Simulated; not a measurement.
# Ga2Al4: results and run times by method

Ga2Al4 has 6 atoms, and is taken here with a charge of −1 and with spin multiplicity 2. A run at the HSE06-D4/def2-TZVPD level (280 basis functions) took 26 s, on 4 threads of an Arm Neoverse V2, building on an earlier run. Every run below took under a minute.

Neighbour distances: Ga–Al 2.52 to 3.00 Å, Al–Al 2.56 to 2.90 Å. Single points, computed with an electronic-structure code. Settings: def2-TZVPD (280 functions); unrestricted; no search from other starts. Hardware for each run: 4 threads of an Arm Neoverse V2.

| Method | Energy (hartree) | Wall time | Notes |
| --- | --- | --- | --- |
| PBE-D4 | −4818.47016 | 14 s | started from an earlier run |
| HSE06-D4 | −4818.58401 | 26 s | started from an earlier run |
| PBE0-D4 | −4818.60545 | 43 s |  |

No ratio to PBE-D4 is drawn for HSE06-D4 or PBE0-D4, because of different settings or a start from an earlier run.

The HSE06-D4 run was launched with `dft run in.yaml --threads 4 --pin off --events-out ev --progress --plain --max-ram 4787MiB`.

Times are wall-clock times, each measured once on a shared host, where other jobs can slow it. The times of the program are those of a development build of December 2026. The results hold for the settings shown, and need not be converged.
